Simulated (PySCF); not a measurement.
# C4H12OSi2: results and run times by method

C4H12OSi2 (SMILES CCO[SiH2]C=C[SiH3]) has 19 atoms, and is taken here as neutral and with spin multiplicity 1. An NMR calculation at the PBE0/pcSseg-1 level (193 basis functions) needed 32 s in PySCF, on 1 thread of an Arm Neoverse V2. Every run below took under a minute.

Neighbour distances include: Si–O 1.62 Å, Si–C 1.88 Å, C–O 1.40 Å, C–C 1.33 to 1.52 Å. NMR calculations, computed with PySCF 2.14.0 (with in-house routines). Settings: density fitting. Each run used 1 thread of an Arm Neoverse V2.

| Method | Basis | Mean C shielding (ppm) | Mean H shielding (ppm) | HOMO–LUMO gap (eV) | Wall time | Notes |
| --- | --- | --- | --- | --- | --- | --- |
| BP86 | ANO-RCC-VDZP (166 functions) | 90.5 | 27.50 | 4.85 | 36 s | continuum solvent, acetone |
| HCTH407 | pcSseg-1 (193 functions) | 87.4 | 27.58 | 4.94 | 32 s |  |
| PBE0 | pcSseg-1 (193 functions) | 87.5 | 27.63 | 7.10 | 32 s | also field gradients and fields on a grid |

No ratio to BP86/ANO-RCC-VDZP is drawn for PBE0/pcSseg-1, since the runs differ in settings.

Times are wall-clock times, each measured once on a shared host, where other jobs can slow it. The results hold for the settings shown, and need not be converged.
